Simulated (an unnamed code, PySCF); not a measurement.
# C5H4BrN: results and run times by method

C5H4BrN (SMILES Brc1ccncc1) has 11 atoms, and is taken here as neutral and with spin multiplicity 1. A run at the CCSD(T)/def2-SVP level (136 basis functions) needed 1.8 min in the unnamed code, on 2 threads of an AMD EPYC (Zen 3). Every run below took under five minutes.

Neighbour distances: C–Br 1.90 Å, C–N 1.33 Å, C–C 1.40 Å, C–H 1.09 to 1.10 Å. Single points, computed with the unnamed code. Each run used 2 threads of an AMD EPYC (Zen 3).

| Method | Basis | Energy (hartree) | Correlation energy (hartree) | Wall time | Notes |
| --- | --- | --- | --- | --- | --- |
| MP2 | def2-TZVPP (290 functions) | −2819.86694 | −1.25464 | 40 s | 15 frozen orbitals |
| CCSD(T) | def2-SVP (136 functions) | −2819.12984 | −1.10657 | 1.8 min | 15 frozen orbitals |

No ratio is drawn from the two times, since the runs differ in settings.

Another geometry was used too. Neighbour distances: C–Br 1.91 Å, C–N 1.32 Å, C–C 1.38 to 1.39 Å, C–H 1.08 Å. TDDFT calculation with polarisability, run with PySCF 2.14.0 (with in-house routines). Settings: def2-SVPD (193 functions); density fitting; PBE0 (6 singlets and 2 triplets). Result: lowest singlet excitation 4.84 eV, HOMO–LUMO gap 6.51 eV.

Neighbour distances: C–Br 1.91 Å, C–N 1.32 Å, C–C 1.38 to 1.39 Å, C–H 1.08 Å. Single point, run with the unnamed code. Settings: def2-SVP (136 functions); no search from other starts. r²SCAN-D4 took 7.8 s on 2 threads of an AMD EPYC (Zen 3). Result: energy −2821.19579 hartree, HOMO–LUMO gap 4.50 eV.

The CCSD(T)/def2-SVP run was launched with `dft run input.yaml --threads 2 --pin off --max-ram 5220MiB --events-out events.jsonl --progress --plain --runs-dir runs`.

Each time is the wall time of a single run on a shared host, where other jobs can slow it. The unnamed code was a development build of December 2026, and later builds may differ in speed. Unless noted, its times include a search for a lower state from other starts. The results hold for the settings shown, and need not be converged.
